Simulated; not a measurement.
# What MP2 and CCSD(T) cost for CH6FKSi2

CH6FKSi2 has 11 atoms, and is taken here as neutral and with spin multiplicity 1. A run at the CCSD(T)/def2-SVP level (118 basis functions) needed 15 s, on 2 threads of an Arm Neoverse V1. Every run below took under a minute.

Neighbour distances include: K–Si 3.20 to 3.82 Å, K–F 2.56 Å, Si–F 1.68 Å, Si–C 1.83 to 1.98 Å. Single points, run with an electronic-structure code. Each run used 2 threads of an Arm Neoverse V1.

| Method | Basis | Energy (hartree) | Correlation energy (hartree) | Wall time | Notes |
| --- | --- | --- | --- | --- | --- |
| MP2 | def2-TZVPP (263 functions) | −1318.81767 | −0.84976 | 10 s | 17 frozen orbitals |
| CCSD(T) | def2-SVP (118 functions) | −1318.17081 | −0.65455 | 15 s | 17 frozen orbitals |

No ratio is drawn from the two times, since the runs differ in settings.

The CCSD(T)/def2-SVP run was launched with `dft run input.yaml --threads 2 --pin off --max-ram 4350MiB --events-out events.jsonl --progress --plain --runs-dir runs`.

Times are wall-clock times, each measured once on a host shared with other jobs, which makes it rough. The program was a development build of December 2026, and later builds may differ in speed. Unless noted, its times include a search for a lower state from other starts. Results belong to these settings; their convergence is not shown here.
